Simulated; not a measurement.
# Si2H3O2F: results and run times by method

Si2H3O2F (SMILES O[SiH2]F.[O+]#[Si-]) has 8 atoms, and is taken here as neutral and with spin multiplicity 1. A run at the r²SCAN-D4/def2-SVP level (93 basis functions) took 1.4 s, on 1 thread of an Intel Xeon 6975P-C (Granite Rapids). Every run below took under ten seconds.

Neighbour distances: Si–F 1.62 Å, Si–O 1.51 to 1.60 Å, Si–H 1.44 to 1.46 Å, O–H 0.97 Å. No bond of normal length joins SiH3OF and SiO, which come within 1.79 Å. Single points, run with an electronic-structure code. Each one ran with 1 thread of an Intel Xeon 6975P-C (Granite Rapids).
- r²SCAN-D4 (def2-SVP, 93 functions; no search from other starts): 1.4 s; energy −830.62961 hartree, HOMO–LUMO gap 4.79 eV
- HF (STO-3G, 36 functions): 0.16 s; energy −818.65096 hartree

No ratio is drawn from the two times, since the runs differ in settings.

The r²SCAN-D4/def2-SVP run was launched with `dft run input.yaml --threads 1 --pin off --max-ram 2610MiB --events-out events.jsonl --progress --plain --runs-dir runs`.

Each time is the wall time of a single run on a host shared with other jobs, which makes it rough. The times of the program are those of a development build of December 2026. Unless noted, its times include a search for a lower state from other starts. Results belong to these settings; their convergence is not shown here.
